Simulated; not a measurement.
# What PBE and CCSD(T) cost for HSO2

HSO2 has 4 atoms, and is taken here as neutral and with spin multiplicity 2. A run at the CCSD(T)/def2-TZVPP level (118 basis functions) took 21 s, on 2 threads of an Intel Xeon 6975P-C (Granite Rapids). Every run below took under a minute.

Neighbour distances: S–O 1.75 Å, O–O 1.46 Å, O–H 0.97 Å. Single points, computed with an electronic-structure code. Settings: def2-TZVPP (118 functions); unrestricted. Hardware for each run: 2 threads of an Intel Xeon 6975P-C (Granite Rapids).

| Method | Energy (hartree) | Correlation energy (hartree) | Wall time | Notes |
| --- | --- | --- | --- | --- |
| PBE-D4 | −548.78480 | – | 1.2 s |  |
| r²SCAN-D4 | −548.99338 | – | 2.4 s |  |
| B3LYP-D4 | −549.11364 | – | 1.9 s |  |
| PBE0-D4 | −548.79443 | – | 1.5 s |  |
| ωB97M-V | −549.02893 | – | 5.5 s |  |
| CCSD(T) | −548.36072 | −0.68599 | 21 s | 7 frozen orbitals |

No ratio to PBE-D4 is drawn for the higher levels, because of different settings or searches for a lower state.

The CCSD(T) run was launched with `dft run in.yaml --threads 2 --pin off --events-out ev --progress --plain --max-ram 4352MiB`.

Times are wall-clock times, each measured once on a shared host, where other jobs can slow it. The program was a development build of December 2026, and later builds may differ in speed. Unless noted, its times include a search for a lower state from other starts. The results hold for the settings shown, and need not be converged.
